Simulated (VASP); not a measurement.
# The cost of calculations on VSi2

The system is a crystal of composition VSi2. A relaxation of cell and atoms at the r²SCAN level (9 atoms, 6×6×4 k mesh) needed 37 min in VASP, with 1 MPI rank on an Intel Xeon (Emerald Rapids).

Starting cell: 9 atoms, space group P6_422, edges of 4.573, 4.573 and 6.374 Å, angles of 90°, 90° and 120°, 12.82 Å³ per atom. Relaxations of cell and atoms, run with VASP 6.6.1.

| Method | Basis | k mesh | Relaxed volume (Å³/atom) | Gap (eV) | Wall time | Hardware | Notes |
| --- | --- | --- | --- | --- | --- | --- | --- |
| PBE-D3(BJ) | PAW (Si, V_sv), 600 eV | 9×9×6 | 12.25 | none | 8.9 min | 4 MPI ranks, Intel Xeon 6975P-C (Granite Rapids) | spin-polarised; also populations |
| PBEsol | PAW (Si, V_sv), 600 eV | 12×12×6 | 12.46 | none | 20 min | 1 MPI rank, AMD EPYC (Zen 5) | no spin polarisation |
| r²SCAN | PAW (Si, V_sv), 550 eV | 6×6×4 | 12.50 | none | 37 min | 1 MPI rank, Intel Xeon (Emerald Rapids) | spin-polarised; also populations |

No ratio to PBE-D3(BJ) is drawn for r²SCAN, since the runs differ in hardware and settings. The time of r²SCAN includes a first relaxation with PBE, which took 6.8 min.

Each step of the r²SCAN run was launched with `mpirun -np 1 vasp_std > vasp.out`.

Times are wall-clock times, each measured once on a shared host, where other jobs can slow it. The results hold for the settings shown, and need not be converged.
